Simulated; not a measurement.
# Zn4H14O4 at 3 levels of theory: results, times and hardware

Zn4H14O4 has 22 atoms, and is taken here with a charge of −1 and with spin multiplicity 2. A run at the PBE0-D4/def2-TZVP level (400 basis functions) needed 11 s, on one NVIDIA H100 GPU and 2 threads of an AMD EPYC 7R13 (Zen 3). Every run below took under a minute.

Neighbour distances include: Zn–Zn 2.70 to 2.72 Å, Zn–O 1.96 to 2.14 Å, Zn–H 1.54 to 1.84 Å, O–H 0.97 to 0.99 Å. No bond of normal length joins Zn4H12O4 and H2, which come within 2.12 Å. Single points, run with an electronic-structure code. Settings: def2-TZVP (400 functions); unrestricted; no search from other starts. Each run used one NVIDIA H100 GPU and 2 threads of an AMD EPYC 7R13 (Zen 3).
- PBE-D4 (started from an earlier run): 9.0 s; energy −7425.66789 hartree
- PBE0-D4: 11 s; energy −7425.74080 hartree
- ωB97M-V (started from an earlier run): 16 s; energy −7426.52646 hartree

No ratio to PBE-D4 is drawn for PBE0-D4 or ωB97M-V, because of different settings or a start from an earlier run. The highest filled level lies above zero in at least one run, where the extra charge is then held only by the finite basis.

The PBE0-D4 run was launched with `dft run in.yaml --threads 2 --pin off --events-out ev --progress --plain --max-ram 32768MiB --backend cuda --devices 0, --max-vram 18GiB`.

Each time is the wall time of a single run on a shared host, where other jobs can slow it. Other jobs may have used the GPU too. The times of the program are those of a development build of December 2026. Results belong to these settings; their convergence is not shown here.
